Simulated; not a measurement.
# InSiNH4Cl: results and run times by method

InSiNH4Cl has 8 atoms, and is taken here with a charge of +1 and with spin multiplicity 1. A run at the r²SCAN-D4/def2-SVP level (96 basis functions) needed 5.7 s, on 1 thread of an AMD EPYC (Zen 3). Every run below took under ten seconds.

Neighbour distances include: In–Cl 2.70 Å, In–Si 3.04 Å, Si–Cl 2.24 Å, Si–N 2.04 Å. Single points, run with an electronic-structure code. Each run used 1 thread of an AMD EPYC (Zen 3).
- r²SCAN-D4 (def2-SVP, 96 functions; no search from other starts; core potential): 5.7 s; energy −996.53562 hartree, HOMO–LUMO gap 3.70 eV
- HF (STO-3G, 54 functions): 2.2 s; energy −6479.06163 hartree

No cost ratio is given, since the runs differ in settings.

The r²SCAN-D4/def2-SVP run was launched with `dft run input.yaml --threads 1 --pin off --max-ram 2610MiB --events-out events.jsonl --progress --plain --runs-dir runs`.

Times are wall-clock times, each measured once on a host shared with other jobs, which makes it rough. The program was a development build of December 2026, and later builds may differ in speed. Unless noted, its times include a search for a lower state from other starts. The results hold for the settings shown, and need not be converged.
